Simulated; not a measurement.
# C2LiO at 6 levels of theory: results, times and hardware

C2LiO has 4 atoms, and is taken here with a charge of −1 and with spin multiplicity 1. A run at the CCSD(T)/def2-TZVPPD level (136 basis functions) finished in 6.0 s, on 2 threads of an Arm Neoverse V2. Every run below took under a minute.

Neighbour distances: C–O 1.22 Å, C–C 1.28 Å, Li–C 1.80 Å. Single points, run with an electronic-structure code. Settings: def2-TZVPPD (136 functions). Each run used 2 threads of an Arm Neoverse V2.
- PBE-D4: 12 s; energy −158.78480 hartree
- r²SCAN-D4: 9.5 s; energy −158.88627 hartree
- B3LYP-D4: 7.0 s; energy −158.98657 hartree
- PBE0-D4: 4.5 s; energy −158.77549 hartree, HOMO–LUMO gap 1.30 eV
- ωB97M-V: 5.5 s; energy −158.91631 hartree
- CCSD(T) (3 frozen orbitals): 6.0 s; energy −158.65228 hartree, correlation energy −0.62592 hartree

At the same numerical settings on the same kind of machine, r²SCAN-D4 took about 0.79 times as long as PBE-D4, ωB97M-V about 0.46 times and CCSD(T) about 0.50 times. A ratio under one can come from fewer iterations or a quieter host. The highest filled level lies above zero in at least one run, where the extra charge is then held only by the finite basis.

The CCSD(T) run was launched with `dft run in.yaml --threads 2 --pin off --events-out ev --progress --plain --max-ram 4352MiB`.

Times are wall-clock times, each measured once on a host shared with other jobs, which makes it rough. The times of the program are those of a development build of December 2026. Unless noted, its times include a search for a lower state from other starts. The results hold for the settings shown, and need not be converged.
